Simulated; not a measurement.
# How long does r²SCAN take for CH2Al2F?

CH2Al2F (SMILES [CH2-][Al+][Al+][F]) has 6 atoms, and is taken here with a charge of +1 and with spin multiplicity 1. A run at the r²SCAN-D4/def2-SVP level (74 basis functions) needed 2.3 s, on 1 thread of an AMD EPYC 7R43 (Zen 3).

Neighbour distances: Al–Al 2.71 Å, Al–F 1.63 Å, Al–C 1.89 Å, C–H 1.11 Å. Single points, run with an electronic-structure code. Each one ran with 1 thread of an AMD EPYC 7R43 (Zen 3).

| Method | Basis | Energy (hartree) | HOMO–LUMO gap (eV) | Wall time | Notes |
| --- | --- | --- | --- | --- | --- |
| r²SCAN-D4 | def2-SVP (74 functions) | −623.30054 | 0.95 | 2.3 s | no search from other starts |
| HF | STO-3G (30 functions) | −614.36754 | – | 0.24 s |  |

No ratio is drawn from the two times, since the runs differ in settings.

The r²SCAN-D4/def2-SVP run was launched with `dft run input.yaml --threads 1 --pin off --max-ram 2610MiB --events-out events.jsonl --progress --plain --runs-dir runs`.

Times are wall-clock times, each measured once on a host shared with other jobs, which makes it rough. The times of the program are those of a development build of December 2026. Unless noted, its times include a search for a lower state from other starts. The results hold for the settings shown, and need not be converged.
